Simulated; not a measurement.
# C3H7CdF: results and run times by method

C3H7CdF has 12 atoms, and is taken here as neutral and with spin multiplicity 1. A run at the CCSD(T)/def2-SVP level (122 basis functions) took 42 s, on 2 threads of an Arm Neoverse V2. Every run below took under a minute.

Neighbour distances: Cd–F 1.94 Å, Cd–C 2.10 Å, C–C 1.52 Å, C–H 1.10 to 1.11 Å. Single points, run with an electronic-structure code. Settings: core potential. Each run used 2 threads of an Arm Neoverse V2.

| Method | Basis | Energy (hartree) | Correlation energy (hartree) | HOMO–LUMO gap (eV) | Dipole (D) | Wall time | Notes |
| --- | --- | --- | --- | --- | --- | --- | --- |
| PBE0 | def2-TZVPD (254 functions) | −385.99389 | – | 7.02 | 3.84 | 11 s | also forces |
| MP2 | def2-TZVPP (278 functions) | −385.58310 | −1.51006 | – | – | 8.1 s | 4 frozen orbitals |
| CCSD(T) | def2-SVP (122 functions) | −384.83731 | −1.05852 | – | – | 42 s | 4 frozen orbitals |

No ratio to PBE0/def2-TZVPD is drawn for MP2/def2-TZVPP or CCSD(T)/def2-SVP, since the runs differ in settings.

Another geometry was used too. Neighbour distances: Cd–F 2.03 Å, Cd–C 2.17 Å, C–C 1.52 to 1.53 Å, C–H 1.09 to 1.10 Å. Single point, computed with an electronic-structure code. Settings: def2-SVP (122 functions); no search from other starts; core potential. r²SCAN-D4 took 2.8 s on 2 threads of an Arm Neoverse V2. Result: energy −385.85223 hartree, HOMO–LUMO gap 3.04 eV.

The CCSD(T)/def2-SVP run was launched with `dft run input.yaml --threads 2 --pin off --max-ram 5220MiB --events-out events.jsonl --progress --plain --runs-dir runs`.

Each time is the wall time of a single run on a shared host, where other jobs can slow it. The program was a development build of December 2026, and later builds may differ in speed. Unless noted, its times include a search for a lower state from other starts. The results hold for the settings shown, and need not be converged.
